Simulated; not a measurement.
# Timings for LiSi24O48: r²SCAN and HSE06

The system is a supercell of composition LiSi24O48. A run at the HSE06 level (73 atoms, 1×1×1 shifted k mesh) needed 40 s, on one NVIDIA GB300 GPU and 8 threads of an Arm Neoverse V2. Every run below took under a minute.

Cell: 73 atoms, edges of 9.902, 9.902 and 10.886 Å, angles of 90°, 90° and 120°, 12.66 Å³ per atom. Single point with forces, populations and analysis of states, computed with an electronic-structure code. Settings: plane waves to 420 eV with PAW; a 1×1×1 shifted k mesh; spin-polarised; symmetry off. HSE06 took 40 s on one NVIDIA GB300 GPU and 8 threads of an Arm Neoverse V2. Result: gap 0.28 eV, largest force 0.283 eV/Å, net moment 1.00 μB.

At one k point in this cell, the results of HSE06 may be off.

Another structure of this composition: 73 atoms, edges of 8.389, 8.389 and 8.036 Å, angles of 90°, 7.75 Å³ per atom. Single point with forces, populations and analysis of states, run with an electronic-structure code. Settings: plane waves to 500 eV with PAW; a 1×1×1 shifted k mesh; spin-polarised; symmetry off. r²SCAN took 4.0 s on one NVIDIA GB200 GPU and 8 threads of an Arm Neoverse V2. Result: gap 0.11 eV, largest force 0.144 eV/Å, net moment 0.99 μB.

The HSE06 run was launched with `dft run in.yaml --threads 8 --pin off --max-ram 118750MiB --runs-dir r --events-out ev --progress --plain --backend cuda --devices 0,`.

Times are wall-clock times, each measured once on a host shared with other jobs, which makes it rough. Other jobs may have used the GPU too. The times of the program are those of a development build of December 2026. With spin, its times can include a search for a lower state. Gaps lie between the cell's highest filled and lowest empty level on the k mesh. The 1×1×1 mesh is coarse, and a denser one would cost more. Results belong to these settings; their convergence is not shown here.
